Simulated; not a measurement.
# VGa14N16: results and run times by method

The system is a supercell of composition VGa14N16 with a charge of +1 per cell. A run at the HSE06 level (31 atoms, 1×1×1 shifted k mesh) finished in 15 s, on one NVIDIA H100 GPU and 2 threads of an AMD EPYC 7R13 (Zen 3), building on an earlier run. Every run below took under a minute.

Cell: 31 atoms, edges of 6.437, 6.437 and 10.487 Å, angles of 90°, 90° and 120°, 12.14 Å³ per atom. Single points with forces, computed with an electronic-structure code. Settings: a 1×1×1 shifted k mesh; no spin polarisation. Each one ran with one NVIDIA H100 GPU and 2 threads of an AMD EPYC 7R13 (Zen 3).

| Method | Basis | Gap (eV) | Largest force (eV/Å) | Wall time | Notes |
| --- | --- | --- | --- | --- | --- |
| LDA | PAW (an earlier set), 420 eV | 0.28 | 0.415 | 4.3 s |  |
| PBE | PAW (an earlier set), 550 eV | 0.28 | 0.018 | 2.1 s |  |
| r²SCAN | PAW (an earlier set), 500 eV | 0.31 | 0.245 | 1.9 s |  |
| HSE06 | PAW (an earlier set), 420 eV | 0.73 | 0.910 | 15 s | started from an earlier run; also populations and analysis of states |

No ratio to PBE is drawn for r²SCAN or HSE06, since the runs differ in settings. From LDA to HSE06 the gap goes from 0.28 to 0.73 eV. At one k point in this cell, the results of HSE06 may be off.

Each time is the wall time of a single run on a shared host, where other jobs can slow it. Other jobs may have used the GPU too. The times of the program are those of a development build of December 2026. Gaps lie between the cell's highest filled and lowest empty level on the k mesh. The 1×1×1 mesh is coarse, and a denser one would cost more. Results belong to these settings; their convergence is not shown here.
